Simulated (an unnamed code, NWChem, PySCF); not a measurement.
Si2H4OF: results and run times by method

Si2H4OF (SMILES F[SiH-]O[SiH3]) has 8 atoms, and is taken here with a charge of −1 and with spin multiplicity 1. A run at the CCSD(T)/def2-SVPD level (126 basis functions) took 6.3 s in the unnamed code, on 2 threads of an Intel Xeon 6975P-C (Granite Rapids).

Neighbour distances: Si–F 1.75 Å, Si–O 1.64 to 1.79 Å, Si–H 1.50 to 1.57 Å. Single points, computed with the unnamed code. Each run used 2 threads of an Intel Xeon 6975P-C (Granite Rapids).

Method   Basis                        Energy (hartree)  Correlation energy (hartree)  HOMO–LUMO gap (eV)  Wall time  Notes
PBE0     def2-TZVPD (202 functions)   −756.27749        –                             3.93                3.3 s      also forces
MP2      def2-TZVPPD (244 functions)  −755.48112        −0.75295                      –                   3.6 s      12 frozen orbitals
CCSD(T)  def2-SVPD (126 functions)    −754.97751        −0.66876                      –                   6.3 s      12 frozen orbitals

No ratio to PBE0/def2-TZVPD is drawn for MP2/def2-TZVPPD or CCSD(T)/def2-SVPD, since the runs differ in settings.

Another geometry was used too. Neighbour distances: Si–F 1.70 Å, Si–O 1.56 to 1.75 Å, Si–H 1.48 to 1.51 Å. Single points with forces, run with PySCF 2.14.0. Each run used 1 thread of an Intel Xeon at 2.5 GHz (Skylake/Cascade Lake).

Method  Basis                     Energy (hartree)  HOMO–LUMO gap (eV)
PBE     6-31G* (72 functions)     −756.03518        2.92
r²SCAN  6-311G** (112 functions)  −756.51088        3.36
B3LYP   6-31G* (72 functions)     −756.57008        4.43

On like hardware and at like settings, B3LYP/6-31G* took about as long as PBE/6-31G*. No ratio to PBE/6-31G* is drawn for r²SCAN/6-311G**, since the runs differ in settings. The highest filled level lies above zero in at least one run, where the extra charge is then held only by the finite basis.

The geometry is the same as just above. Single points with forces, run with NWChem 7.3.0. Settings: 6-31G* (72 functions). Each one ran with 1 thread of an Intel Xeon Platinum 8259CL (Cascade Lake).

Method  Energy (hartree)  HOMO–LUMO gap (eV)
PBE     −756.03518        2.92
B3LYP   −756.57008        4.43

The highest filled level lies above zero in at least one run, where the extra charge is then held only by the finite basis.

The CCSD(T)/def2-SVPD run was launched with:
    dft run input.yaml --threads 2 --pin off --max-ram 4350MiB --events-out events.jsonl --progress --plain --runs-dir runs

Times are wall-clock times, each measured once on a host shared with other jobs, which makes it rough. The times of the unnamed code are those of a development build of December 2026. Unless noted, its times include a search for a lower state from other starts. The results hold for the settings shown, and need not be converged.
